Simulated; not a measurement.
# What r²SCAN and HSE06 cost for Ge7Si13

The system is an interface cell of composition Ge7Si13. A run at the HSE06 level (20 atoms, 4×4×1 k mesh) needed 3.5 min, on 7 threads of an Arm Neoverse V2. Every run below took under five minutes.

Cell: 20 atoms, edges of 3.842, 3.842 and 27.845 Å, angles of 90°. Single points with forces, populations and analysis of states, computed with an electronic-structure code. Settings: a 4×4×1 k mesh; no spin polarisation. Each run used 7 threads of an Arm Neoverse V2.
- r²SCAN (plane waves to 500 eV with PAW): 13 s; gap 0.39 eV, largest force 0.035 eV/Å
- HSE06 (plane waves to 420 eV with PAW): 3.5 min; gap 0.75 eV, largest force 0.005 eV/Å

No cost ratio is given, since the runs differ in settings.

The HSE06 run was launched with `dft run in.yaml --threads 7 --pin off --max-ram 13300MiB --runs-dir r --events-out ev --progress --plain`.

Times are wall-clock times, each measured once on a shared host, where other jobs can slow it. The program was a development build of December 2026, and later builds may differ in speed. Gaps lie between the cell's highest filled and lowest empty level on the k mesh. The results hold for the settings shown, and need not be converged.
